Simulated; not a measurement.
# The cost of calculations on CH10Ge2SSi

CH10Ge2SSi (SMILES [SiH3][S][GeH2][CH2][GeH3]) has 15 atoms, and is taken here as neutral and with spin multiplicity 1. A run at the CCSD(T)/def2-SVP level (164 basis functions) finished in 54 s, on 4 threads of an Arm Neoverse V1. Every run below took under a minute.

Neighbour distances include: Ge–S 2.25 Å, Ge–C 1.95 to 1.96 Å, Si–S 2.14 Å, Ge–H 1.54 Å. Single points, run with an electronic-structure code. Each one ran with 4 threads of an Arm Neoverse V1.

| Method | Basis | Energy (hartree) | Correlation energy (hartree) | Wall time | Notes |
| --- | --- | --- | --- | --- | --- |
| MP2 | def2-TZVPP (351 functions) | −4881.98239 | −1.01166 | 14 s | 29 frozen orbitals |
| CCSD(T) | def2-SVP (164 functions) | −4881.09228 | −0.93680 | 54 s | 29 frozen orbitals |

No ratio is drawn from the two times, since the runs differ in settings.

Another geometry was used too. Neighbour distances include: Ge–S 2.20 Å, Ge–C 1.96 to 1.98 Å, Si–S 2.15 Å, Ge–H 1.49 to 1.52 Å. Single point, computed with an electronic-structure code. Settings: def2-SVP (164 functions); no search from other starts. r²SCAN-D4 took 2.8 s on 4 threads of an Arm Neoverse V1. Result: energy −4884.98758 hartree.

The CCSD(T)/def2-SVP run was launched with `dft run input.yaml --threads 4 --pin off --max-ram 7830MiB --events-out events.jsonl --progress --plain --runs-dir runs`.

Times are wall-clock times, each measured once on a shared host, where other jobs can slow it. The times of the program are those of a development build of December 2026. Unless noted, its times include a search for a lower state from other starts. Results belong to these settings; their convergence is not shown here.
